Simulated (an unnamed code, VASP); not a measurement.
# The cost of calculations on MgW

The system is a crystal of composition MgW. A relaxation of cell and atoms at the r²SCAN level (2 atoms, 4×4×4 k mesh) took 18 s in the unnamed code, on 1 thread of a virtual AMD Turin (Zen 5).

Starting cell: 2 atoms, space group Pm-3m, edges of 3.829 Å, angles of 90°, 28.07 Å³ per atom. Relaxation of cell and atoms, run with the unnamed code. Settings: plane waves to 500 eV with PAW; a 4×4×4 k mesh; no spin polarisation. r²SCAN took 18 s on 1 thread of a virtual AMD Turin (Zen 5). Result: relaxed volume 16.83 Å³/atom, no gap.

Starting cell: 2 atoms, space group Pm-3m, edges of 3.301 Å, angles of 90°, 17.98 Å³ per atom. Relaxation of cell and atoms, computed with VASP 6.6.1. Settings: plane waves to 600 eV with PAW (Mg, W_sv); a 6×6×6 k mesh; no spin polarisation; PBE. Result: relaxed volume 17.06 Å³/atom, no gap.

The r²SCAN run was launched with `dft run input.yaml --threads 1 --pin off --max-ram 3072MiB --backend cpu --events-out ev --progress --plain --runs-dir out`.

Each time is the wall time of a single run on a host shared with other jobs, which makes it rough. The times of the unnamed code are those of a development build of December 2026. The results hold for the settings shown, and need not be converged.
